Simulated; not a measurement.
Timings for PdZn3: PBE and r²SCAN

The system is a crystal of composition PdZn3. A relaxation of cell and atoms at the r²SCAN level (4 atoms, 6×6×6 k mesh) needed 25 s, on 1 thread of an Arm Neoverse V2.

Starting cell: 4 atoms, space group Pm-3m, edges of 3.533 Å, angles of 90°, 11.03 Å³ per atom. Relaxation of cell and atoms, run with an electronic-structure code. Settings: plane waves to 500 eV with PAW; a 6×6×6 k mesh; no spin polarisation. r²SCAN took 25 s on 1 thread of an Arm Neoverse V2. Result: relaxed volume 13.89 Å³/atom, no gap.

Starting cell: 4 atoms, space group Pm-3m, edges of 3.805 Å, angles of 90°, 13.77 Å³ per atom. Relaxation of cell and atoms, computed with an electronic-structure code. Settings: plane waves to 420 eV with PAW; a 4×4×4 k mesh; no spin polarisation. PBE took 3.4 s on 1 thread of an Intel Xeon 6975P-C (Granite Rapids). Result: relaxed volume 14.37 Å³/atom, no gap.

The r²SCAN run was launched with:
    dft run input.yaml --threads 1 --pin off --max-ram 2560MiB --backend cpu --events-out ev --progress --plain --runs-dir out

Each time is the wall time of a single run on a shared host, where other jobs can slow it. The program was a development build of December 2026, and later builds may differ in speed. The results hold for the settings shown, and need not be converged.
